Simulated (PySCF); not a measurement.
What OPBE and PBE0 cost for C5H10Se

C5H10Se (SMILES C1CC[Se]CC1) has 16 atoms, and is taken here as neutral and with spin multiplicity 1. An NMR calculation at the PBE0/pcSseg-1 level (176 basis functions) finished in 27 s in PySCF, on 1 thread of an AMD EPYC 7B13 (Zen 3). Every run below took under a minute.

Neighbour distances: C–Se 1.97 Å, C–C 1.52 to 1.53 Å, C–H 1.09 Å. NMR calculations with field gradients, run with PySCF 2.14.0 (with in-house routines). Settings: pcSseg-1 (176 functions); density fitting. Each one ran with 1 thread of an AMD EPYC 7B13 (Zen 3).

Method  Mean C shielding (ppm)  Mean H shielding (ppm)  HOMO–LUMO gap (eV)  Wall time  Notes
OPBE    154.6                   29.48                   4.57                36 s       also a triplet excitation
B97-2   152.8                   29.69                   6.25                25 s
PBE0    153.8                   29.59                   6.55                27 s

No ratio to OPBE is drawn for B97-2 or PBE0, since the runs differ in settings.

Times are wall-clock times, each measured once on a host shared with other jobs, which makes it rough. The results hold for the settings shown, and need not be converged.
